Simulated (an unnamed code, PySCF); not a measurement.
CH8O3Si3 at 4 levels of theory: results, times and hardware

CH8O3Si3 (SMILES CO[SiH]1O[SiH2][SiH2]O1) has 15 atoms, and is taken here as neutral and with spin multiplicity 1. A run at the CCSD(T)/def2-SVP level (150 basis functions) needed 29 s in the unnamed code, on 4 threads of an Arm Neoverse V1.

Neighbour distances include: Si–Si 2.37 Å, Si–O 1.66 to 1.70 Å, C–O 1.42 Å, Si–H 1.48 to 1.51 Å. Single points, computed with the unnamed code. Each one ran with 4 threads of an Arm Neoverse V1.

Method   Basis                       Energy (hartree)  Correlation energy (hartree)  Wall time  Notes
MP2      def2-TZVPP (362 functions)  −1135.52383       −1.22971                      11 s       19 frozen orbitals
CCSD(T)  def2-SVP (150 functions)    −1134.69800       −1.06102                      29 s       19 frozen orbitals

No ratio is drawn from the two times, since the runs differ in settings.

Another geometry was used too. Neighbour distances include: Si–Si 2.32 Å, Si–O 1.61 to 1.65 Å, C–O 1.40 Å, Si–H 1.45 to 1.47 Å. NMR calculation with field gradients, computed with PySCF 2.14.0 (with in-house routines). Settings: pcSseg-1 (180 functions); density fitting; PBE0. Result: mean C shielding 136.4 ppm, mean H shielding 27.00 ppm, HOMO–LUMO gap 7.43 eV.

Neighbour distances include: Si–Si 2.32 Å, Si–O 1.61 to 1.65 Å, C–O 1.40 Å, Si–H 1.45 to 1.47 Å. Single point, run with the unnamed code. Settings: def2-SVP (150 functions); no search from other starts. r²SCAN-D4 took 2.4 s on 4 threads of an Arm Neoverse V1. Result: energy −1136.55797 hartree.

The CCSD(T)/def2-SVP run was launched with:
    dft run input.yaml --threads 4 --pin off --max-ram 7830MiB --events-out events.jsonl --progress --plain --runs-dir runs

Times are wall-clock times, each measured once on a shared host, where other jobs can slow it. The times of the unnamed code are those of a development build of December 2026. Unless noted, its times include a search for a lower state from other starts. The results hold for the settings shown, and need not be converged.
